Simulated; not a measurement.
The cost of calculations on Zr4

Zr4 has 4 atoms, and is taken here with a charge of +1 and with spin multiplicity 2. A run at the RPA@PBE/def2-TZVP level (160 basis functions) finished in 15 s, on 4 threads of an Arm Neoverse V1, building on an earlier run. Every run below took under five minutes.

Neighbour distances: Zr–Zr 2.73 to 2.78 Å. Single points, run with an electronic-structure code. Settings: unrestricted; no search from other starts. Each run used 4 threads of an Arm Neoverse V1.

Method     Basis                      Energy (hartree)  Correlation energy (hartree)  Wall time  Notes
PBE-D4     def2-TZVP (160 functions)  −187.89000        –                             17 s       core potential; started from an earlier run; also forces
revPBE-D4  def2-TZVP (160 functions)  −187.99917        –                             16 s       core potential; started from an earlier run
B97M-V     def2-TZVP (160 functions)  −187.81653        –                             77 s       core potential; started from an earlier run
r²SCAN-D4  def2-TZVP (160 functions)  −187.88453        –                             38 s       core potential; started from an earlier run
HF         STO-3G (108 functions)     −14012.59281      –                             26 s
LC-ωPBE    def2-TZVP (160 functions)  −187.70832        –                             28 s       core potential; started from an earlier run
PBE0-D4    def2-TZVP (160 functions)  −187.74072        –                             22 s       core potential; started from an earlier run
PBE-QIDH   def2-TZVP (160 functions)  −187.41424        –                             23 s       no frozen orbitals; core potential; started from an earlier run
MP2        def2-TZVP (160 functions)  −186.77519        −1.11912                      13 s       no frozen orbitals; core potential; started from an earlier run
RPA@PBE    def2-TZVP (160 functions)  −187.33141        −1.82461                      15 s       no frozen orbitals; core potential; started from an earlier run

No ratio to PBE-D4/def2-TZVP is drawn for the higher levels, since the runs differ in settings. ⟨S²⟩ of the unrestricted determinant reaches 5.12, against 0.75 for a pure spin state.

The RPA@PBE/def2-TZVP run was launched with:
    dft run in.yaml --threads 4 --pin off --events-out ev --progress --plain --max-ram 3916MiB

Each time is the wall time of a single run on a host shared with other jobs, which makes it rough. The times of the program are those of a development build of December 2026. The results hold for the settings shown, and need not be converged.
